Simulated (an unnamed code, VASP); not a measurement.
# What r²SCAN cost for YbC

The system is a crystal of composition YbC. A run at the r²SCAN level (2 atoms, 8×8×8 k mesh) took 6.3 min in VASP, with 1 MPI rank on an Intel Xeon Platinum 8259CL (Cascade Lake).

Cell: 2 atoms, space group Fm-3m, edges of 3.526 Å, angles of 60°, 15.50 Å³ per atom. Single point, run with VASP 6.6.1. Settings: plane waves to 800 eV with PAW (C, Yb); an 8×8×8 k mesh; no spin polarisation. r²SCAN took 6.3 min with 1 MPI rank on an Intel Xeon Platinum 8259CL (Cascade Lake). Result: no gap, pressure −3.6 GPa.

The time of r²SCAN includes a first step with PBE, which took 2.8 min.

Another cell: 2 atoms, space group Fm-3m, edges of 3.514 Å, angles of 60°, 15.34 Å³ per atom. Single point with forces, stress and populations, run with the unnamed code. Settings: plane waves to 420 eV with PAW; a 12×12×12 k mesh; spin-polarised. PBEsol result: no gap, pressure −6.7 GPa.

Each step of the r²SCAN run was launched with `mpirun -np 1 vasp_std > vasp.out`.

Each time is the wall time of a single run on a host shared with other jobs, which makes it rough. The unnamed code was a development build of December 2026. Some runs may not have reached the lowest state. The results hold for the settings shown, and need not be converged.
